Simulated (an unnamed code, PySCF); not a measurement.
# Timings for C4H8N2Si: r²SCAN, CCSD(T) and more

C4H8N2Si (SMILES Cc1cn([SiH3])cn1) has 15 atoms, and is taken here as neutral and with spin multiplicity 1. A run at the CCSD(T)/def2-SVP level (142 basis functions) needed 70 s in the unnamed code, on 2 threads of an Intel Xeon at 2.5 GHz (Skylake/Cascade Lake).

Neighbour distances include: Si–N 1.78 Å, C–N 1.31 to 1.39 Å, C–C 1.38 to 1.49 Å, Si–H 1.49 Å. Single points, run with the unnamed code. Each run used 2 threads of an Intel Xeon at 2.5 GHz (Skylake/Cascade Lake).
- MP2 (def2-TZVPP, 340 functions; 11 frozen orbitals): 40 s; energy −555.26058 hartree, correlation energy −1.17680 hartree
- CCSD(T) (def2-SVP, 142 functions; 11 frozen orbitals): 70 s; energy −554.73968 hartree, correlation energy −1.05452 hartree

No ratio is drawn from the two times, since the runs differ in settings.

Another geometry was used too. Neighbour distances include: Si–N 1.75 Å, C–N 1.29 to 1.38 Å, C–C 1.36 to 1.49 Å, Si–H 1.46 Å. NMR calculation with field gradients, computed with PySCF 2.14.0 (with in-house routines). Settings: pcSseg-1 (166 functions); density fitting; PBE0. Result: mean C shielding 79.0 ppm, mean H shielding 27.18 ppm, HOMO–LUMO gap 6.60 eV.

Neighbour distances include: Si–N 1.75 Å, C–N 1.29 to 1.38 Å, C–C 1.36 to 1.49 Å, Si–H 1.46 Å. Single point, run with the unnamed code. Settings: def2-SVP (142 functions); no search from other starts. r²SCAN-D4 took 7.5 s on 2 threads of an Intel Xeon at 2.5 GHz (Skylake/Cascade Lake). Result: energy −555.78024 hartree, HOMO–LUMO gap 5.35 eV.

The CCSD(T)/def2-SVP run was launched with `dft run input.yaml --threads 2 --pin off --max-ram 5220MiB --events-out events.jsonl --progress --plain --runs-dir runs`.

Times are wall-clock times, each measured once on a host shared with other jobs, which makes it rough. The times of the unnamed code are those of a development build of December 2026. Unless noted, its times include a search for a lower state from other starts. Results belong to these settings; their convergence is not shown here.
